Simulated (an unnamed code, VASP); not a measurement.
The cost of calculations on LiVP2O8

The system is a periodic cell of composition LiVP2O8. A run at the r²SCAN level (24 atoms, 6×6×2 k mesh) needed 1.9 min in the unnamed code, on 1 thread of an Intel Xeon Platinum 8488C (Sapphire Rapids).

Cell: 24 atoms, space group C2/c, edges of 5.013, 5.013 and 13.926 Å, angles of 95.3°, 95.3° and 55.8°, 12.00 Å³ per atom. Single points with forces, stress, populations and field gradients, computed with the unnamed code. Settings: a 6×6×2 k mesh; no spin polarisation. Each run used 1 thread of an Intel Xeon Platinum 8488C (Sapphire Rapids).

Method  Basis        Gap (eV)  Pressure (GPa)  Largest force (eV/Å)  Wall time  Notes
PBE     PAW, 420 eV  1.17      −0.8            0.516                 90 s
r²SCAN  PAW, 500 eV  1.29      −6.5            0.639                 1.9 min    also fields on a grid

No cost ratio is given, since the runs differ in settings. The forces show that the atoms are well away from equilibrium.

The cell is the same as above. Single point with forces, stress and field gradients, run with VASP 6.6.1. Settings: plane waves to 720 eV with PAW (Li_sv, O, P, V_sv); a 6×6×2 k mesh; no spin polarisation. r²SCAN result: gap 1.30 eV, pressure −7.4 GPa, largest force 0.789 eV/Å.

The forces show that the atoms are well away from equilibrium.

The r²SCAN (unnamed code) run was launched with:
    dft run input.yaml --threads 1 --pin off --max-ram 2560MiB --backend cpu --events-out ev --progress --plain --runs-dir out

Each time is the wall time of a single run on a shared host, where other jobs can slow it. The unnamed code was a development build of December 2026, and later builds may differ in speed. Gaps are read on the k mesh, which can miss the band edges. The results hold for the settings shown, and need not be converged.
